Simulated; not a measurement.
# MgZr4N2 at 2 levels of theory: results, times and hardware

The system is a crystal of composition MgZr4N2. A run at the r²SCAN level (14 atoms, 12×12×2 k mesh) took 94 s, on 1 thread of an Arm Neoverse V2.

Cell: 14 atoms, space group P6_3/mmc, edges of 3.285, 3.285 and 26.034 Å, angles of 90°, 90° and 120°, 17.37 Å³ per atom. Single points with forces and stress, run with an electronic-structure code. Settings: no spin polarisation. Each one ran with 1 thread of an Arm Neoverse V2.

| Method | Basis | k mesh | Gap (eV) | Pressure (GPa) | Largest force (eV/Å) | Wall time |
| --- | --- | --- | --- | --- | --- | --- |
| PBE | PAW, 420 eV | 6×6×1 | none | 0.1 | 0.067 | 8.6 s |
| r²SCAN | PAW, 500 eV | 12×12×2 | none | −0.5 | 0.068 | 94 s |

No cost ratio is given, since the runs differ in settings.

The r²SCAN run was launched with `dft run input.yaml --threads 1 --pin off --max-ram 2560MiB --backend cpu --events-out ev --progress --plain --runs-dir out`.

Each time is the wall time of a single run on a shared host, where other jobs can slow it. The program was a development build of December 2026, and later builds may differ in speed. The results hold for the settings shown, and need not be converged.
